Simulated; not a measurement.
# How long does CCSD(T) take for SeOCl2?

SeOCl2 (SMILES O=[Se](Cl)Cl) has 4 atoms, and is taken here as neutral and with spin multiplicity 1. A run at the CCSD(T)/def2-QZVPP level (286 basis functions) finished in 15 s, on one NVIDIA H100 GPU and 2 threads of an AMD EPYC 7R13 (Zen 3).

Neighbour distances: Se–Cl 2.20 Å, Se–O 1.59 Å. Single points, computed with an electronic-structure code.

| Method | Basis | Energy (hartree) | Correlation energy (hartree) | HOMO–LUMO gap (eV) | Dipole (D) | Wall time | Hardware | Notes |
| --- | --- | --- | --- | --- | --- | --- | --- | --- |
| LDA | def2-TZVPP (163 functions) | −3390.32863 | – | 3.97 | – | 1.0 s | 2 threads, AMD EPYC 7R13 (Zen 3) |  |
| BLYP-D4 | def2-TZVPP (163 functions) | −3397.27861 | – | 3.99 | – | 1.5 s | 2 threads, AMD EPYC 7R13 (Zen 3) |  |
| B97M-V | def2-TZVPP (163 functions) | −3396.52888 | – | 4.59 | – | 5.5 s | 2 threads, AMD EPYC 7R13 (Zen 3) |  |
| r²SCAN-D4 | def2-TZVPP (163 functions) | −3397.12653 | – | 4.40 | 2.10 | 3.7 s | 2 threads, AMD EPYC 7R13 (Zen 3) | also forces |
| CAM-B3LYP-D4 | def2-TZVPP (163 functions) | −3397.34906 | – | 8.40 | – | 2.8 s | 2 threads, AMD EPYC 7R13 (Zen 3) |  |
| HSE06-D4 | def2-TZVPP (163 functions) | −3396.54959 | – | 5.33 | – | 2.7 s | 2 threads, AMD EPYC 7R13 (Zen 3) |  |
| PBE0-D4 | def2-TZVPP (163 functions) | −3396.56432 | – | 6.10 | – | 2.6 s | 2 threads, AMD EPYC 7R13 (Zen 3) |  |
| B2PLYP | def2-TZVPP (163 functions) | −3396.54209 | – | – | – | 3.8 s | 2 threads, AMD EPYC 7R13 (Zen 3) | 20 frozen orbitals |
| RPA@PBE | def2-TZVPP (163 functions) | −3395.03347 | −1.39708 | – | – | 3.0 s | 2 threads, AMD EPYC 7R13 (Zen 3) | 20 frozen orbitals |
| CCSD(T) | def2-TZVPP (163 functions) | −3394.68098 | −0.97026 | – | – | 10 s | 1 × NVIDIA H100 + 2 threads, AMD EPYC 7R13 (Zen 3) | 20 frozen orbitals |
| CCSD(T) | def2-QZVPP (286 functions) | −3395.10505 | −1.31434 | – | – | 15 s | 1 × NVIDIA H100 + 2 threads, AMD EPYC 7R13 (Zen 3) | 20 frozen orbitals |

At the same numerical settings on the same kind of machine, PBE0-D4/def2-TZVPP took about 2.6 times as long as LDA/def2-TZVPP, B2PLYP/def2-TZVPP about 3.8 times and RPA@PBE/def2-TZVPP about 3.0 times. No ratio to LDA/def2-TZVPP is drawn for r²SCAN-D4/def2-TZVPP, CCSD(T)/def2-TZVPP or CCSD(T)/def2-QZVPP, since the runs differ in hardware or settings.

Another geometry was used too. Neighbour distances: Se–Cl 2.26 Å, Se–O 1.60 Å. Single points, run with an electronic-structure code. Settings: def2-TZVP (153 functions); no search from other starts; started from an earlier run. Hardware for each run: 4 threads of an Intel Xeon at 2.5 GHz.

| Method | Energy (hartree) | Correlation energy (hartree) | HOMO–LUMO gap (eV) | Wall time | Notes |
| --- | --- | --- | --- | --- | --- |
| BLYP-D4 | −3397.28215 | – | 3.70 | 2.8 s |  |
| MP2 | −3394.60911 | −0.90426 | – | 8.5 s | 20 frozen orbitals |

No ratio is drawn from the two times, because of a start from an earlier run.

The CCSD(T)/def2-QZVPP run was launched with `dft run in.yaml --threads 2 --pin off --events-out ev --progress --plain --max-ram 32768MiB --backend cuda --devices 0, --max-vram 18GiB`.

Times are wall-clock times, each measured once on a host shared with other jobs, which makes it rough. Other jobs may have used the GPU too. The times of the program are those of a development build of December 2026. Unless noted, its times include a search for a lower state from other starts. Results belong to these settings; their convergence is not shown here.
